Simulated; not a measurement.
What MP2 and CCSD(T) cost for KAgSnAs

KAgSnAs (SMILES [K][As+]#[Sn][Ag]) has 4 atoms, and is taken here with a charge of +1 and with spin multiplicity 1. A run at the CCSD(T)/def2-SVP level (113 basis functions) needed 29 s, on 2 threads of an Arm Neoverse V2.

Neighbour distances: Ag–Sn 2.63 Å, Sn–As 2.31 Å, K–As 3.24 Å. Single points, computed with an electronic-structure code. Settings: core potential. Each run used 2 threads of an Arm Neoverse V2.

Method   Basis                       Energy (hartree)  Correlation energy (hartree)  Wall time  Notes
MP2      def2-TZVPP (187 functions)  −3194.12114       −1.39384                      9.3 s      18 frozen orbitals
CCSD(T)  def2-SVP (113 functions)    −3193.05748       −0.72515                      29 s       18 frozen orbitals

No cost ratio is given, since the runs differ in settings.

The CCSD(T)/def2-SVP run was launched with:
    dft run input.yaml --threads 2 --pin off --max-ram 4350MiB --events-out events.jsonl --progress --plain --runs-dir runs

Times are wall-clock times, each measured once on a host shared with other jobs, which makes it rough. The times of the program are those of a development build of December 2026. Unless noted, its times include a search for a lower state from other starts. Results belong to these settings; their convergence is not shown here.
